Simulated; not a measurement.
Timings for C2H2BNSe: PBE, PBE0 and more

C2H2BNSe has 7 atoms, and is taken here as neutral and with spin multiplicity 1. A geometry optimisation at the PBE0-D4/def2-TZVP level (184 basis functions) took 41 s, on 2 threads of an Arm Neoverse V2. Every run below took under a minute.

Neighbour distances at the start include: C–Se 1.95 to 2.41 Å, B–Se 2.03 Å, C–N 1.25 Å, B–N 1.45 Å. Geometry optimisations, run with an electronic-structure code.

Method     Basis                      Energy (hartree)  Dipole (D)  Wall time  Hardware
PBE-D4     def2-SVP (98 functions)    −2557.55100       1.92        19 s       1 thread, Intel Xeon Platinum 8375C (Ice Lake)
r²SCAN-D4  def2-SVP (98 functions)    −2558.00010       1.86        46 s       1 thread, Arm Neoverse V2
PBE0-D4    def2-SVP (98 functions)    −2557.62818       1.89        38 s       1 thread, Arm Neoverse V2
PBE0-D4    def2-TZVP (184 functions)  −2558.09421       1.94        41 s       2 threads, Arm Neoverse V2

No ratio to PBE-D4/def2-SVP is drawn for r²SCAN-D4/def2-SVP, PBE0-D4/def2-SVP or PBE0-D4/def2-TZVP, since the runs differ in hardware or settings.

The PBE0-D4/def2-TZVP run was launched with:
    dft run in.yaml --threads 2 --pin off --events-out ev --progress --plain --max-ram 4352MiB

Times are wall-clock times, each measured once on a shared host, where other jobs can slow it. The times of the program are those of a development build of December 2026. Unless noted, its times include a search for a lower state from other starts. The results hold for the settings shown, and need not be converged.
